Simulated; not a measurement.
# Timings for H2ClF: PBE, CCSD(T) and more

H2ClF (SMILES Cl.F) has 4 atoms, and is taken here as neutral and with spin multiplicity 1. A run at the CCSD(T)/def2-TZVPPD level (125 basis functions) needed 2.3 s, on 2 threads of an Arm Neoverse V2. Every run below took under ten seconds.

Neighbour distances: Cl–H 1.29 Å, F–H 0.92 Å. No bond of normal length joins HF and HCl, which come within 2.00 Å. Single points, computed with an electronic-structure code. Each run used 2 threads of an Arm Neoverse V2.

| Method | Basis | Energy (hartree) | Correlation energy (hartree) | HOMO–LUMO gap (eV) | Wall time | Notes |
| --- | --- | --- | --- | --- | --- | --- |
| BLYP-D4 | def2-TZVPPD (125 functions) | −561.30560 | – | – | 0.70 s |  |
| PBE-D4 | def2-TZVPPD (125 functions) | −561.03096 | – | – | 0.55 s |  |
| B97M-V | def2-TZVPPD (125 functions) | −561.15680 | – | – | 2.4 s |  |
| r²SCAN-D4 | def2-TZVPPD (125 functions) | −561.24066 | – | – | 1.4 s |  |
| HF | STO-3G (16 functions) | −553.71398 | – | – | 0.05 s |  |
| B3LYP-D4 | def2-TZVPPD (125 functions) | −561.33785 | – | – | 0.90 s |  |
| HSE06-D4 | def2-TZVPPD (125 functions) | −561.05587 | – | – | 0.90 s |  |
| PBE0-D4 | def2-TZVPPD (125 functions) | −561.06791 | – | 8.71 | 0.75 s |  |
| B2PLYP | def2-TZVPPD (125 functions) | −561.13377 | – | – | 1.2 s | 6 frozen orbitals |
| MP2 | def2-QZVPPD (211 functions) | −560.70837 | −0.52361 | – | 2.2 s | 6 frozen orbitals |
| CCSD(T) | def2-TZVPPD (125 functions) | −560.68630 | −0.51792 | – | 2.3 s | 6 frozen orbitals |

On like hardware and at like settings, B2PLYP/def2-TZVPPD took about 0.51 times as long as B97M-V/def2-TZVPPD, and CCSD(T)/def2-TZVPPD about as long. A ratio under one can come from fewer iterations or a quieter host. No ratio to B97M-V/def2-TZVPPD is drawn for the other higher levels, because of different settings or a very short run.

The CCSD(T)/def2-TZVPPD run was launched with `dft run in.yaml --threads 2 --pin off --events-out ev --progress --plain --max-ram 5222MiB`.

Times are wall-clock times, each measured once on a shared host, where other jobs can slow it. The program was a development build of December 2026, and later builds may differ in speed. Unless noted, its times include a search for a lower state from other starts. Results belong to these settings; their convergence is not shown here.
